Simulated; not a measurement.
# The cost of calculations on C2H4AlSi

C2H4AlSi has 8 atoms, and is taken here as neutral and with spin multiplicity 2. A run at the r²SCAN-D4/def2-SVP level (84 basis functions) took 4.5 s, on 2 threads of an Intel Xeon at 2.5 GHz (Skylake/Cascade Lake). Every run below took under ten seconds.

Neighbour distances include: Al–Si 2.51 Å, Si–C 1.88 Å, Al–C 2.01 Å, C–C 1.36 Å. Single points, run with an electronic-structure code. Settings: unrestricted. Hardware for each run: 2 threads of an Intel Xeon at 2.5 GHz (Skylake/Cascade Lake).

| Method | Basis | Energy (hartree) | Wall time | Notes |
| --- | --- | --- | --- | --- |
| r²SCAN-D4 | def2-SVP (84 functions) | −610.07814 | 4.5 s | no search from other starts |
| HF | STO-3G (32 functions) | −601.61230 | 1.4 s |  |

No cost ratio is given, since the runs differ in settings. ⟨S²⟩ of the unrestricted determinant reaches 1.01, against 0.75 for a pure spin state.

The r²SCAN-D4/def2-SVP run was launched with `dft run input.yaml --threads 2 --pin off --max-ram 4350MiB --events-out events.jsonl --progress --plain --runs-dir runs`.

Times are wall-clock times, each measured once on a shared host, where other jobs can slow it. The program was a development build of December 2026, and later builds may differ in speed. Unless noted, its times include a search for a lower state from other starts. Results belong to these settings; their convergence is not shown here.
